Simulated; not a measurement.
# AlBHF at 12 levels of theory: results, times and hardware

AlBHF has 4 atoms, and is taken here as neutral and with spin multiplicity 1. A run at the CCSDT(Q)/cc-pVDZ level (51 basis functions) finished in 18 s, on 1 thread of an Arm Neoverse V1. Every run below took under a minute.

Neighbour distances: Al–B 2.11 Å, B–F 1.33 Å, B–H 1.20 Å. Single points, computed with an electronic-structure code. Hardware for each run: 1 thread of an Arm Neoverse V1.

| Method | Basis | Energy (hartree) | Correlation energy (hartree) | Wall time | Notes |
| --- | --- | --- | --- | --- | --- |
| PBE | cc-pVDZ (51 functions) | −367.41332 | – | 7.0 s | unrestricted |
| r²SCAN | cc-pVDZ (51 functions) | −367.59845 | – | 17 s | unrestricted |
| HF | cc-pVDZ (51 functions) | −366.61021 | – | 2.0 s | unrestricted |
| HSE06 | cc-pVDZ (51 functions) | −367.43208 | – | 7.5 s | unrestricted |
| PBE0 | cc-pVDZ (51 functions) | −367.44367 | – | 5.0 s | unrestricted |
| ωB97M-V | cc-pVDZ (51 functions) | −367.64042 | – | 11 s | unrestricted |
| B2PLYP | cc-pVDZ (51 functions) | −367.46855 | – | 7.5 s | 7 frozen orbitals; unrestricted |
| MP2 | cc-pVDZ (51 functions) | −366.91047 | −0.30809 | 0.33 s | 7 frozen orbitals |
| RPA@PBE | cc-pVDZ (51 functions) | −367.09278 | −0.51069 | 9.5 s | 7 frozen orbitals; unrestricted |
| SC-NEVPT2(4,9) | 6-31G (33 functions) | −366.74948 | – | 8.5 s | frozen core |
| CCSD(T) | cc-pVDZ (51 functions) | −366.94913 | −0.33892 | 6.5 s | 7 frozen orbitals; unrestricted |
| CCSDT(Q) | cc-pVDZ (51 functions) | −366.95117 | −0.34880 | 18 s | 7 frozen orbitals |

No ratio to PBE/cc-pVDZ is drawn for the higher levels, because of different settings or searches for a lower state. ⟨S²⟩ of the unrestricted determinant reaches 0.68, against 0.00 for a pure spin state. The T1 diagnostic reaches 0.092, so coupled cluster is less dependable here than usual.

The CCSDT(Q)/cc-pVDZ run was launched with `dft run in.yaml --threads 1 --pin off --events-out ev --progress --plain --max-ram 2393MiB`.

Each time is the wall time of a single run on a shared host, where other jobs can slow it. The times of the program are those of a development build of December 2026. Unless noted, its times include a search for a lower state from other starts. Results belong to these settings; their convergence is not shown here.
